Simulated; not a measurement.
The cost of calculations on SnGeSiH5F

SnGeSiH5F (SMILES [F][Ge][SnH2][SiH3]) has 9 atoms, and is taken here as neutral and with spin multiplicity 1. A run at the r²SCAN-D4/def2-SVP level (115 basis functions) needed 1.8 s, on 2 threads of an Intel Xeon 6975P-C (Granite Rapids). Every run below took under ten seconds.

Neighbour distances include: Sn–Ge 3.08 Å, Sn–Si 2.66 Å, Ge–F 1.81 Å, Sn–H 1.82 to 1.97 Å. Single points, run with an electronic-structure code. Each run used 2 threads of an Intel Xeon 6975P-C (Granite Rapids).

Method     Basis                     Energy (hartree)  HOMO–LUMO gap (eV)  Wall time  Notes
r²SCAN-D4  def2-SVP (115 functions)  −2683.20692       2.61                1.8 s      no search from other starts; core potential
HF         STO-3G (64 functions)     −8401.47080       –                   0.54 s

No ratio is drawn from the two times, since the runs differ in settings.

The r²SCAN-D4/def2-SVP run was launched with:
    dft run input.yaml --threads 2 --pin off --max-ram 4350MiB --events-out events.jsonl --progress --plain --runs-dir runs

Each time is the wall time of a single run on a shared host, where other jobs can slow it. The times of the program are those of a development build of December 2026. Unless noted, its times include a search for a lower state from other starts. The results hold for the settings shown, and need not be converged.
